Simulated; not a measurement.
# The cost of calculations on CH5LiSn

CH5LiSn has 8 atoms, and is taken here as neutral and with spin multiplicity 1. A run at the CCSD(T)/def2-TZVPP level (170 basis functions) needed 51 s, on 2 threads of an Arm Neoverse V1. Every run below took under a minute.

Neighbour distances: Sn–C 2.12 Å, Li–C 1.95 Å, Sn–H 1.73 Å, C–H 1.10 Å. Single points, run with an electronic-structure code. Settings: def2-TZVPP (170 functions); core potential. Each run used 2 threads of an Arm Neoverse V1.

| Method | Energy (hartree) | Correlation energy (hartree) | HOMO–LUMO gap (eV) | Wall time | Notes |
| --- | --- | --- | --- | --- | --- |
| PBE-D4 | −262.80808 | – | – | 2.0 s |  |
| r²SCAN-D4 | −262.94537 | – | – | 4.4 s |  |
| B3LYP-D4 | −262.99367 | – | – | 2.4 s |  |
| PBE0-D4 | −262.83255 | – | 4.36 | 2.5 s |  |
| ωB97M-V | −262.80482 | – | – | 9.5 s |  |
| CCSD(T) | −262.14931 | −0.61320 | – | 51 s | 5 frozen orbitals |

At the same numerical settings on the same kind of machine, r²SCAN-D4 took about 2.2 times as long as PBE-D4, ωB97M-V about 4.9 times and CCSD(T) about 26 times.

The CCSD(T) run was launched with `dft run in.yaml --threads 2 --pin off --events-out ev --progress --plain --max-ram 4352MiB`.

Times are wall-clock times, each measured once on a shared host, where other jobs can slow it. The times of the program are those of a development build of December 2026. Unless noted, its times include a search for a lower state from other starts. The results hold for the settings shown, and need not be converged.
